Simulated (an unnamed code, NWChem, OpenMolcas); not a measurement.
# How long does CCSD(T) take for BH3O2?

BH3O2 has 6 atoms, and is taken here with a charge of +1 and with spin multiplicity 2. A run at the CCSD(T)/def2-TZVP level (111 basis functions) finished in 64 s in the unnamed code, on 1 thread of an AMD EPYC 9R45 (Zen 5).

Neighbour distances: B–O 1.36 Å, O–H 0.96 Å, B–H 1.20 Å. Single points, computed with the unnamed code. Settings: def2-TZVP (111 functions); unrestricted. Each run used 1 thread of an AMD EPYC 9R45 (Zen 5).

| Method | Energy (hartree) | Correlation energy (hartree) | Wall time | Notes |
| --- | --- | --- | --- | --- |
| PBE | −176.65459 | – | 9.3 s |  |
| revPBE | −176.80169 | – | 8.7 s |  |
| r²SCAN | −176.76121 | – | 17 s |  |
| HF | −175.92659 | – | 7.8 s |  |
| B3LYP | −176.85231 | – | 13 s |  |
| HSE06 | −176.63769 | – | 13 s |  |
| ωB97M-V | −176.77692 | – | 60 s |  |
| PBE-QIDH | −176.60186 | – | 14 s | 3 frozen orbitals |
| MP2 | −176.44271 | −0.51612 | 8.7 s | 3 frozen orbitals |
| RPA@PBE | −176.76622 | −0.90704 | 17 s | 3 frozen orbitals |
| CCSD(T) | −176.49800 | −0.57141 | 64 s | 3 frozen orbitals |

No ratio to PBE is drawn for the higher levels, because of different settings or searches for a lower state. MP2 gives 90 % of the correlation energy of CCSD(T). The T1 diagnostic reaches 0.072, so coupled cluster is less dependable here than usual.

The geometry is the same as above. Single points, run with OpenMolcas 26.06. Settings: def2-TZVP (111 functions); unrestricted. Each one ran with 1 thread of an Arm Neoverse V1.

| Method | Energy (hartree) |
| --- | --- |
| PBE | −176.65458 |
| r²SCAN | −176.76121 |
| HF | −175.89837 |
| B3LYP | −176.85173 |

On like hardware and at like settings, B3LYP took about as long as PBE. No ratio to PBE is drawn for r²SCAN, because of possibly different loads on the hosts.

The geometry is the same as above. Single points, computed with NWChem 7.3.0. Settings: def2-TZVP (111 functions); unrestricted. Each one ran with 1 thread of an Intel Xeon 6975P-C (Granite Rapids).

| Method | Energy (hartree) | Correlation energy (hartree) | Notes |
| --- | --- | --- | --- |
| PBE | −176.65458 | – |  |
| PBE0 | −176.64099 | – |  |
| MP2 | −176.44271 | −0.51612 | 3 frozen orbitals |

The CCSD(T) run was launched with `dft run job.yaml --threads 1 --pin off --max-ram 3480MiB --events-out events.jsonl --progress --plain --runs-dir runs`.

Times are wall-clock times, each measured once on a host shared with other jobs, which makes it rough. The unnamed code was a development build of December 2026, and later builds may differ in speed. Unless noted, its times include a search for a lower state from other starts. The results hold for the settings shown, and need not be converged.
